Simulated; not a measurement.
# What PBE0 and B3LYP cost for C2Si2

C2Si2 (SMILES [Si]=C=C=[Si]) has 4 atoms, and is taken here as neutral and with spin multiplicity 3, which need not be its ground state. A geometry optimisation at the B3LYP/aug-cc-pV(T+d)Z level (202 basis functions) finished in 11 s, on 4 threads of an AMD EPYC 9R45 (Zen 5). Every run below took under a minute.

Neighbour distances at the start: Si–C 1.72 Å, C–C 1.27 Å. Geometry optimisations, run with an electronic-structure code. Settings: aug-cc-pV(T+d)Z (202 functions); unrestricted. Each one ran with 4 threads of an AMD EPYC 9R45 (Zen 5).
- B3LYP: 11 s; energy −655.12315 hartree
- PBE0: 11 s; energy −654.73994 hartree

No ratio is drawn from the two times, because of possibly different numbers of steps.

The B3LYP run was launched with `dft run input.yaml --threads 4 --pin off --max-ram 6144MiB --backend cpu --events-out ev --progress --plain --runs-dir out`.

Times are wall-clock times, each measured once on a host shared with other jobs, which makes it rough. The program was a development build of December 2026, and later builds may differ in speed. Unless noted, its times include a search for a lower state from other starts. Results belong to these settings; their convergence is not shown here.
